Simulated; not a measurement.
# CH5AlSi: results and run times by method

CH5AlSi (SMILES [AlH][CH2][SiH2+]) has 8 atoms, and is taken here with a charge of +1 and with spin multiplicity 2. A run at the r²SCAN-D4/def2-SVP level (75 basis functions) needed 3.9 s, on 1 thread of an Intel Xeon Platinum 8259CL (Cascade Lake). Every run below took under ten seconds.

Neighbour distances include: Si–C 1.86 Å, Al–C 2.13 Å, Si–H 1.45 Å, Al–H 1.58 Å. Single points, computed with an electronic-structure code. Settings: unrestricted. Hardware for each run: 1 thread of an Intel Xeon Platinum 8259CL (Cascade Lake).

| Method | Basis | Energy (hartree) | Wall time | Notes |
| --- | --- | --- | --- | --- |
| r²SCAN-D4 | def2-SVP (75 functions) | −572.39421 | 3.9 s | no search from other starts |
| HF | STO-3G (28 functions) | −564.68325 | 0.28 s |  |

No ratio is drawn from the two times, since the runs differ in settings.

The r²SCAN-D4/def2-SVP run was launched with `dft run input.yaml --threads 1 --pin off --max-ram 2610MiB --events-out events.jsonl --progress --plain --runs-dir runs`.

Each time is the wall time of a single run on a shared host, where other jobs can slow it. The program was a development build of December 2026, and later builds may differ in speed. Unless noted, its times include a search for a lower state from other starts. The results hold for the settings shown, and need not be converged.
